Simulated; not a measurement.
What PBE and r²SCAN cost for CrF4

The system is a crystal of composition CrF4. A run at the r²SCAN level (5 atoms, 8×8×8 k mesh) took 88 s, on 1 thread of an Intel Xeon at 2.5 GHz (Skylake/Cascade Lake).

Cell: 5 atoms, space group I-43m, edges of 5.037 Å, angles of 109.5°, 19.67 Å³ per atom. Single points with populations, run with an electronic-structure code. Settings: an 8×8×8 k mesh; spin-polarised. Hardware for each run: 1 thread of an Intel Xeon at 2.5 GHz (Skylake/Cascade Lake).

Method  Basis        Gap (eV)  Pressure (GPa)  Largest force (eV/Å)  Net moment (μB)  Wall time  Notes
PBE     PAW, 420 eV  1.61      –               –                     2.00             34 s       started from an earlier run; also analysis of states
r²SCAN  PAW, 500 eV  2.39      −2.3            0.390                 2.00             88 s       also forces and stress

No ratio is drawn from the two times, since the runs differ in settings.

The r²SCAN run was launched with:
    dft run input.yaml --threads 1 --pin off --max-ram 2560MiB --backend cpu --events-out ev --progress --plain --runs-dir out

Times are wall-clock times, each measured once on a host shared with other jobs, which makes it rough. The times of the program are those of a development build of December 2026. With spin, its times can include a search for a lower state. Gaps are read on the k mesh, which can miss the band edges. Some runs may not have reached the lowest state. Results belong to these settings; their convergence is not shown here.
